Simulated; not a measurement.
Mo31CuS63 at 3 levels of theory: results, times and hardware

The system is a supercell of composition Mo31CuS63 with a charge of +1 per cell. A run at the HSE06 level (95 atoms, 1×1×1 shifted k mesh) took 47 s, on one NVIDIA H100 GPU and 4 threads of an AMD EPYC 7R13 (Zen 3), building on an earlier run. Every run below took under a minute.

Cell: 95 atoms, edges of 12.489, 12.489 and 12.083 Å, angles of 90°, 90° and 120°, 17.18 Å³ per atom. Single points with forces, run with an electronic-structure code. Settings: no spin polarisation. Each run used one NVIDIA H100 GPU and 4 threads of an AMD EPYC 7R13 (Zen 3).

Method  Basis                         k mesh         Gap (eV)  Largest force (eV/Å)  Wall time  Notes
PBE     PAW (an earlier set), 420 eV  2×2×2 shifted  0.11      0.139                 19 s       started from an earlier run; also populations and analysis of states
r²SCAN  PAW (an earlier set), 500 eV  1×1×1 shifted  0.31      0.312                 7.1 s
HSE06   PAW (an earlier set), 420 eV  1×1×1 shifted  0.64      0.599                 47 s       started from an earlier run; also populations and analysis of states

No ratio to PBE is drawn for r²SCAN or HSE06, since the runs differ in settings.

Each time is the wall time of a single run on a shared host, where other jobs can slow it. Other jobs may have used the GPU too. The times of the program are those of a development build of December 2026. Gaps lie between the cell's highest filled and lowest empty level on the k mesh. Results belong to these settings; their convergence is not shown here.
